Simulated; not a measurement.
# Timings for CH2FOSi: HF and r²SCAN

CH2FOSi has 6 atoms, and is taken here with a charge of −1 and with spin multiplicity 3, which need not be its ground state. A run at the r²SCAN-D4/def2-SVPD level (106 basis functions) finished in 3.3 s, on 2 threads of an Arm Neoverse V1. Every run below took under ten seconds.

Neighbour distances include: Si–C 1.94 Å, C–F 1.63 Å, C–O 1.24 Å, Si–H 1.50 Å. Single points, run with an electronic-structure code. Settings: unrestricted. Hardware for each run: 2 threads of an Arm Neoverse V1.

| Method | Basis | Energy (hartree) | Wall time | Notes |
| --- | --- | --- | --- | --- |
| r²SCAN-D4 | def2-SVPD (106 functions) | −503.44891 | 3.3 s | no search from other starts |
| HF | STO-3G (26 functions) | −495.72390 | 0.24 s |  |

No ratio is drawn from the two times, since the runs differ in settings.

The r²SCAN-D4/def2-SVPD run was launched with `dft run input.yaml --threads 2 --pin off --max-ram 4350MiB --events-out events.jsonl --progress --plain --runs-dir runs`.

Times are wall-clock times, each measured once on a shared host, where other jobs can slow it. The program was a development build of December 2026, and later builds may differ in speed. Unless noted, its times include a search for a lower state from other starts. The results hold for the settings shown, and need not be converged.
